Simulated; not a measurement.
# What r²SCAN and CCSD(T) cost for GaSiNH6

GaSiNH6 (SMILES [NH2+]1[SiH2][GaH2-]1) has 9 atoms, and is taken here as neutral and with spin multiplicity 1. A run at the CCSD(T)/def2-TZVP level (152 basis functions) took 73 s, on 2 threads of an AMD EPYC (Zen 3). Every run below took under five minutes.

Neighbour distances include: Ga–Si 2.36 Å, Ga–N 2.10 Å, Si–N 1.93 Å, Ga–H 1.56 Å. Single points, computed with an electronic-structure code. Each one ran with 2 threads of an AMD EPYC (Zen 3).

| Method | Basis | Energy (hartree) | Wall time | Notes |
| --- | --- | --- | --- | --- |
| r²SCAN-D4 | def2-SVP (94 functions) | −2272.25240 | 3.9 s | no search from other starts |
| HF | STO-3G (38 functions) | −2243.72164 | 0.99 s |  |

No ratio is drawn from the two times, since the runs differ in settings.

Another geometry was used too. Neighbour distances include: Ga–Si 2.35 Å, Ga–N 2.17 Å, Si–N 1.87 Å, Ga–H 1.56 Å. Single point, computed with an electronic-structure code. Settings: def2-TZVP (152 functions). CCSD(T) (15 frozen orbitals) took 73 s on 2 threads of an AMD EPYC (Zen 3). Result: energy −2270.77408 hartree, correlation energy −0.62460 hartree.

The CCSD(T)/def2-TZVP run was launched with `dft run input.yaml --threads 2 --pin off --max-ram 4350MiB --events-out events.jsonl --progress --plain --runs-dir runs`.

Each time is the wall time of a single run on a shared host, where other jobs can slow it. The program was a development build of December 2026, and later builds may differ in speed. Unless noted, its times include a search for a lower state from other starts. The results hold for the settings shown, and need not be converged.
